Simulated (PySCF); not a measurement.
# What CAM-B3LYP and PBE0 cost for C3H7BF5N

C3H7BF5N (SMILES [BH3-][NH2+]CC(F)(F)C(F)(F)F) has 17 atoms, and is taken here as neutral and with spin multiplicity 1. An NMR calculation at the PBE0/pcSseg-1 level (205 basis functions) took 63 s in PySCF, on 1 thread of an Arm Neoverse N1. Every run below took under five minutes.

Neighbour distances include: C–F 1.32 to 1.35 Å, C–N 1.46 Å, B–N 1.64 Å, C–C 1.51 to 1.54 Å. NMR calculations, computed with PySCF 2.14.0 (with in-house routines). Settings: pcSseg-1 (205 functions); density fitting. Hardware for each run: 1 thread of an Arm Neoverse N1.
- CAM-B3LYP: 78 s; mean C shielding 84.1 ppm, mean H shielding 28.67 ppm, HOMO–LUMO gap 10.77 eV
- PBE0 (continuum solvent, dimethylsulfoxide): 63 s; mean C shielding 87.9 ppm, mean H shielding 28.57 ppm, HOMO–LUMO gap 9.42 eV

No cost ratio is given, since the runs differ in settings.

Each time is the wall time of a single run on a host shared with other jobs, which makes it rough. Results belong to these settings; their convergence is not shown here.
